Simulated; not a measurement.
How long does CCSD(T) take for CH4AlFS?

CH4AlFS has 8 atoms, and is taken here as neutral and with spin multiplicity 1. A run at the CCSD(T)/def2-TZVPP level (202 basis functions) took 21 s, on 2 threads of an AMD EPYC 9R45 (Zen 5). Every run below took under a minute.

Neighbour distances include: Al–S 2.27 Å, Al–F 2.00 Å, C–S 1.78 Å, C–F 1.48 Å. Single points, run with an electronic-structure code. Each one ran with 2 threads of an AMD EPYC 9R45 (Zen 5).

Method     Basis                       Energy (hartree)  Correlation energy (hartree)  HOMO–LUMO gap (eV)  Dipole (D)  Wall time  Notes
LDA        def2-TZVPP (202 functions)  −777.62698        –                             3.75                –           0.60 s
BLYP-D4    def2-TZVPP (202 functions)  −781.05425        –                             3.93                –           0.95 s
B97M-V     def2-TZVPP (202 functions)  −780.88285        –                             4.57                –           3.5 s
r²SCAN-D4  def2-TZVPP (202 functions)  −780.95366        –                             4.59                2.38        1.9 s      also forces
HSE06-D4   def2-TZVPP (202 functions)  −780.65677        –                             5.29                –           1.4 s
PBE0-D4    def2-TZVPP (202 functions)  −780.67720        –                             6.07                –           1.2 s
ωB97X-V    def2-TZVPP (202 functions)  −780.92891        –                             10.42               –           3.2 s
PBE-QIDH   def2-TZVPP (202 functions)  −780.48209        –                             –                   –           2.2 s      12 frozen orbitals
MP2        def2-QZVPP (374 functions)  −779.94206        −0.73567                      –                   –           7.0 s      12 frozen orbitals
RPA@PBE    def2-TZVPP (202 functions)  −780.25697        −1.12968                      –                   –           1.8 s      12 frozen orbitals
CCSD(T)    def2-TZVPP (202 functions)  −779.92600        −0.74453                      –                   –           21 s       12 frozen orbitals

On like hardware and at like settings, PBE-QIDH/def2-TZVPP took about 0.65 times as long as B97M-V/def2-TZVPP, RPA@PBE/def2-TZVPP about 0.52 times and CCSD(T)/def2-TZVPP about 5.9 times. A ratio under one can come from fewer iterations or a quieter host. No ratio to B97M-V/def2-TZVPP is drawn for MP2/def2-QZVPP, since the runs differ in settings.

The CCSD(T)/def2-TZVPP run was launched with:
    dft run in.yaml --threads 2 --pin off --events-out ev --progress --plain --max-ram 4352MiB

Times are wall-clock times, each measured once on a host shared with other jobs, which makes it rough. The times of the program are those of a development build of December 2026. Unless noted, its times include a search for a lower state from other starts. The results hold for the settings shown, and need not be converged.
